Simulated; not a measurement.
# Timings for Ge2Si: PBE, CCSDT(Q) and more

Ge2Si has 3 atoms, and is taken here as neutral and with spin multiplicity 5, which need not be its ground state. A run at the CCSDT(Q)/cc-pVDZ level (72 basis functions) needed 96 s, on 1 thread of an Arm Neoverse V1. Every run below took under five minutes.

Neighbour distances: Ge–Si 2.29 Å. Single points, computed with an electronic-structure code. Settings: cc-pVDZ (72 functions). Each run used 1 thread of an Arm Neoverse V1.

| Method | Energy (hartree) | Correlation energy (hartree) | Wall time | Notes |
| --- | --- | --- | --- | --- |
| PBE | −4442.55478 | – | 22 s | unrestricted |
| r²SCAN | −4443.27411 | – | 25 s | unrestricted; also forces |
| HF | −4439.51521 | – | 13 s | unrestricted |
| B3LYP | −4443.42693 | – | 13 s | unrestricted |
| HSE06 | −4442.67570 | – | 14 s | unrestricted |
| r²SCAN0 | −4443.23182 | – | 15 s | unrestricted |
| B2PLYP | −4442.35661 | – | 9.5 s | 33 frozen orbitals; unrestricted |
| MP2 | −4439.69739 | −0.19008 | 11 s | 33 frozen orbitals; restricted open-shell; no search from other starts; also forces |
| RPA@PBE | −4439.83962 | −0.36632 | 37 s | 33 frozen orbitals; unrestricted |
| SC-NEVPT2(12,11) | −4439.70656 | – | 39 s | frozen core; restricted open-shell |
| CCSD(T) | −4439.74561 | −0.23040 | 51 s | 33 frozen orbitals; unrestricted; also forces |
| CCSDT(Q) | −4439.74898 | −0.23376 | 96 s | 33 frozen orbitals; unrestricted |

No ratio to PBE is drawn for the higher levels, because of different settings or searches for a lower state. CCSDT(Q) lies 3.37 millihartree below CCSD(T).

The CCSDT(Q) run was launched with `dft run in.yaml --threads 1 --pin off --events-out ev --progress --plain --max-ram 2393MiB`.

Times are wall-clock times, each measured once on a shared host, where other jobs can slow it. The program was a development build of December 2026, and later builds may differ in speed. Unless noted, its times include a search for a lower state from other starts. Results belong to these settings; their convergence is not shown here.
